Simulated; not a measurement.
# The cost of calculations on Zn47CO48

The system is a supercell of composition Zn47CO48. A run at the HSE06 level (96 atoms, 1×1×1 k mesh) took 15 s, on one NVIDIA H100 GPU and 4 threads of an AMD EPYC 7R13 (Zen 3), building on an earlier run. Every run below took under a minute.

Cell: 96 atoms, edges of 11.362, 11.362 and 10.588 Å, angles of 90°, 90° and 120°, 12.33 Å³ per atom. Single points with forces, computed with an electronic-structure code. Settings: a 1×1×1 k mesh; no spin polarisation. Hardware for each run: one NVIDIA H100 GPU and 4 threads of an AMD EPYC 7R13 (Zen 3).

| Method | Basis | Gap (eV) | Largest force (eV/Å) | Wall time | Notes |
| --- | --- | --- | --- | --- | --- |
| PBE | PAW (an earlier set), 420 eV | 2.43 | 0.005 | 3.6 s | started from an earlier run |
| r²SCAN | PAW (an earlier set), 500 eV | 2.45 | 0.137 | 3.6 s |  |
| HSE06 | PAW (an earlier set), 420 eV | 2.60 | 0.503 | 15 s | started from an earlier run; also populations and analysis of states |

No ratio to PBE is drawn for r²SCAN or HSE06, since the runs differ in settings. From PBE to HSE06 the gap goes from 2.43 to 2.60 eV. At one k point in this cell, the results of HSE06 may be off.

Each time is the wall time of a single run on a shared host, where other jobs can slow it. Other jobs may have used the GPU too. The program was a development build of December 2026, and later builds may differ in speed. Gaps lie between the cell's highest filled and lowest empty level on the k mesh. Results belong to these settings; their convergence is not shown here.
